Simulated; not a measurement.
# How long does r²SCAN take for KZn13?

The system is a periodic cell of composition KZn13. A relaxation of cell and atoms at the r²SCAN level (28 atoms, 6×6×6 k mesh) finished in 5.6 min, on 4 threads of an Arm Neoverse V1. Every run below took under ten minutes.

Starting cell: 28 atoms, space group Fm-3c, edges of 8.732 Å, angles of 60°, 16.81 Å³ per atom. Relaxations of cell and atoms, run with an electronic-structure code. Settings: a 6×6×6 k mesh; no spin polarisation. Each run used 4 threads of an Arm Neoverse V1.
- PBE-D3(BJ) (plane waves to 420 eV with PAW): 4.1 min; relaxed volume 15.91 Å³/atom, no gap
- r²SCAN (plane waves to 500 eV with PAW): 5.6 min; relaxed volume 15.98 Å³/atom, no gap

No cost ratio is given, since the runs differ in settings.

The r²SCAN run was launched with `dft run input.yaml --threads 4 --pin off --max-ram 8192MiB --backend cpu --events-out ev --progress --plain --runs-dir out`.

Each time is the wall time of a single run on a shared host, where other jobs can slow it. The times of the program are those of a development build of December 2026. The results hold for the settings shown, and need not be converged.
